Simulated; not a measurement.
# The cost of calculations on C3H9MgNO

C3H9MgNO (SMILES CC(C)[O][Mg][NH2]) has 15 atoms, and is taken here as neutral and with spin multiplicity 3, which need not be its ground state. A run at the PBE0/def2-SVPD level (196 basis functions) finished in 28 s, on 2 threads of an Arm Neoverse V1.

Neighbour distances include: Mg–O 1.78 Å, Mg–N 1.89 Å, C–O 1.38 Å, C–C 1.52 Å. Single point, computed with an electronic-structure code. Settings: def2-SVPD (196 functions); unrestricted. PBE0 took 28 s on 2 threads of an Arm Neoverse V1. Result: energy −449.07463 hartree.

Another geometry was used too. Neighbour distances include: Mg–O 1.77 Å, Mg–N 1.88 Å, C–O 1.38 Å, C–C 1.52 Å. Single point with forces, computed with an electronic-structure code. Settings: def2-SVPD (196 functions); unrestricted. r²SCAN-D3(BJ)-ATM took 28 s on 4 threads of an Intel Xeon Platinum 8488C (Sapphire Rapids). Result: energy −449.30629 hartree, dipole 1.17 D.

The PBE0 run was launched with `dft run input.yaml --threads 2 --pin off --max-ram 6090MiB --events-out events.jsonl --progress --plain --runs-dir runs`.

Each time is the wall time of a single run on a shared host, where other jobs can slow it. The program was a development build of December 2026, and later builds may differ in speed. Unless noted, its times include a search for a lower state from other starts. Results belong to these settings; their convergence is not shown here.
